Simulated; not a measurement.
# K8Ta7GaO24: results and run times by method

The system is a supercell of composition K8Ta7GaO24. A run at the HSE06 level (40 atoms, 1×1×1 shifted k mesh) finished in 2.0 min, on one NVIDIA H100 GPU and 2 threads of an AMD EPYC 7R13 (Zen 3).

Cell: 40 atoms, edges of 7.971 Å, angles of 90°, 12.66 Å³ per atom. Single point with forces, populations and analysis of states, run with an electronic-structure code. Settings: plane waves to 420 eV with PAW; a 1×1×1 shifted k mesh; no spin polarisation; symmetry off. HSE06 took 2.0 min on one NVIDIA H100 GPU and 2 threads of an AMD EPYC 7R13 (Zen 3). Result: gap 0.43 eV, largest force 0.111 eV/Å.

At one k point in this cell, the results of HSE06 may be off. A busy host probably lengthened the run of HSE06.

Starting cell: 40 atoms, edges of 7.971 Å, angles of 90°, 12.66 Å³ per atom. Its atoms' positions may differ from those above. Relaxation of the atoms, computed with an electronic-structure code. Further output: populations. Settings: plane waves to 420 eV with PAW; a 1×1×1 shifted k mesh; spin-polarised; symmetry off. PBEsol took 50 s on 7 threads of an Arm Neoverse V2. Result: no gap, net moment 2.00 μB.

The HSE06 run was launched with `dft run in.yaml --threads 2 --pin off --max-ram 30400MiB --runs-dir r --events-out ev --progress --plain --backend cuda --devices 0, --max-vram 18GiB`.

Each time is the wall time of a single run on a shared host, where other jobs can slow it. Other jobs may have used the GPU too. The times of the program are those of a development build of December 2026. With spin, its times can include a search for a lower state. Gaps lie between the cell's highest filled and lowest empty level on the k mesh. The 1×1×1 mesh is coarse, and a denser one would cost more. The results hold for the settings shown, and need not be converged.
